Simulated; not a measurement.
# The cost of calculations on CMgOSi

CMgOSi (SMILES [O-][C]1=[Si][Mg]1) has 4 atoms, and is taken here with a charge of −1 and with spin multiplicity 2. A run at the CCSD(T)/def2-SVPD level (88 basis functions) needed 51 s, on 1 thread of an Arm Neoverse V1. Every run below took under a minute.

Neighbour distances: Mg–Si 2.55 Å, Si–C 1.77 Å, Mg–C 2.58 Å, C–O 1.20 Å. Single points, computed with an electronic-structure code. Settings: unrestricted. Each one ran with 1 thread of an Arm Neoverse V1.

| Method | Basis | Energy (hartree) | Correlation energy (hartree) | Wall time | Notes |
| --- | --- | --- | --- | --- | --- |
| PBE0 | def2-TZVPD (155 functions) | −602.60524 | – | 17 s | also forces |
| MP2 | def2-TZVPPD (160 functions) | −601.98753 | −0.69731 | 47 s | 8 frozen orbitals |
| CCSD(T) | def2-SVPD (88 functions) | −601.48928 | −0.50082 | 51 s | 8 frozen orbitals |

No ratio to PBE0/def2-TZVPD is drawn for MP2/def2-TZVPPD or CCSD(T)/def2-SVPD, since the runs differ in settings. ⟨S²⟩ of the unrestricted determinant reaches 0.92, against 0.75 for a pure spin state.

The CCSD(T)/def2-SVPD run was launched with `dft run input.yaml --threads 1 --pin off --max-ram 2610MiB --events-out events.jsonl --progress --plain --runs-dir runs`.

Times are wall-clock times, each measured once on a host shared with other jobs, which makes it rough. The times of the program are those of a development build of December 2026. Unless noted, its times include a search for a lower state from other starts. Results belong to these settings; their convergence is not shown here.
